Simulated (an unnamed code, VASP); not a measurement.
# How long does r²SCAN take for SrCaI4?

The system is a crystal of composition SrCaI4. A relaxation of cell and atoms at the r²SCAN+rVV10 level (6 atoms, 4×4×4 k mesh) needed 2.0 min in the unnamed code, on 2 threads of an Intel Xeon at 2.7 GHz.

Starting cell: 6 atoms, space group P4/mmm, edges of 5.498, 5.498 and 7.797 Å, angles of 90°, 39.28 Å³ per atom. Relaxation of cell and atoms, run with the unnamed code. Settings: plane waves to 500 eV with PAW; a 4×4×4 k mesh; no spin polarisation. r²SCAN+rVV10 took 2.0 min on 2 threads of an Intel Xeon at 2.7 GHz. Result: relaxed volume 40.35 Å³/atom, gap 3.00 eV.

The cell is the same as at the start above. Single point with forces, stress and fields on a grid, computed with VASP 6.6.1. Settings: plane waves to 500 eV with PAW (Ca_sv, I, Sr_sv); a 4×4×4 k mesh; no spin polarisation; PBEsol. Result: gap 2.50 eV, pressure 0.1 GPa.

The r²SCAN+rVV10 run was launched with `dft run input.yaml --threads 2 --pin off --max-ram 2211MiB --backend cpu --events-out ev --progress --plain --runs-dir out`.

Times are wall-clock times, each measured once on a host shared with other jobs, which makes it rough. The times of the unnamed code are those of a development build of December 2026. Gaps are read on the k mesh, which can miss the band edges. Results belong to these settings; their convergence is not shown here.
